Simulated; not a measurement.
# The cost of calculations on C5H6BrFS

C5H6BrFS (SMILES CC1CC(F)=C(Br)S1) has 14 atoms, and is taken here as neutral and with spin multiplicity 1. A run at the CCSD(T)/def2-SVP level (164 basis functions) needed 79 s, on 4 threads of an Arm Neoverse V1. Every run below took under five minutes.

Neighbour distances include: C–Br 1.86 Å, C–S 1.76 to 1.85 Å, C–F 1.32 Å, C–C 1.34 to 1.53 Å. Single points, run with an electronic-structure code. Hardware for each run: 4 threads of an Arm Neoverse V1.

| Method | Basis | Energy (hartree) | Correlation energy (hartree) | Wall time | Notes |
| --- | --- | --- | --- | --- | --- |
| MP2 | def2-TZVPP (360 functions) | −3263.82884 | −1.52045 | 18 s | 20 frozen orbitals |
| CCSD(T) | def2-SVP (164 functions) | −3262.83252 | −1.31895 | 79 s | 20 frozen orbitals |

No cost ratio is given, since the runs differ in settings.

Another geometry was used too. Neighbour distances include: C–Br 1.88 Å, C–S 1.76 to 1.85 Å, C–F 1.34 Å, C–C 1.33 to 1.53 Å. Single point, run with an electronic-structure code. Settings: def2-SVP (164 functions); no search from other starts. r²SCAN-D4 took 2.8 s on 4 threads of an Arm Neoverse V1. Result: energy −3265.46311 hartree.

The CCSD(T)/def2-SVP run was launched with `dft run input.yaml --threads 4 --pin off --max-ram 7830MiB --events-out events.jsonl --progress --plain --runs-dir runs`.

Each time is the wall time of a single run on a shared host, where other jobs can slow it. The times of the program are those of a development build of December 2026. Unless noted, its times include a search for a lower state from other starts. Results belong to these settings; their convergence is not shown here.
